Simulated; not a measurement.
InSiNH2: results and run times by method

InSiNH2 has 5 atoms, and is taken here as neutral and with spin multiplicity 1. A run at the r²SCAN-D4/def2-SVP level (68 basis functions) took 0.56 s, on 2 threads of an Intel Xeon 6975P-C (Granite Rapids). Every run below took under ten seconds.

Neighbour distances: Si–N 1.56 Å, In–H 2.03 Å, Si–H 1.46 Å. No bond of normal length joins InH and SiNH, which come within 3.38 Å. Single points, computed with an electronic-structure code. Hardware for each run: 2 threads of an Intel Xeon 6975P-C (Granite Rapids).

Method     Basis                    Energy (hartree)  HOMO–LUMO gap (eV)  Wall time  Notes
r²SCAN-D4  def2-SVP (68 functions)  −535.29281        2.34                0.56 s     no search from other starts; core potential
HF         STO-3G (43 functions)    −6023.08352       –                   0.22 s

No ratio is drawn from the two times, since the runs differ in settings.

The r²SCAN-D4/def2-SVP run was launched with:
    dft run input.yaml --threads 2 --pin off --max-ram 4350MiB --events-out events.jsonl --progress --plain --runs-dir runs

Times are wall-clock times, each measured once on a host shared with other jobs, which makes it rough. The program was a development build of December 2026, and later builds may differ in speed. Unless noted, its times include a search for a lower state from other starts. Results belong to these settings; their convergence is not shown here.
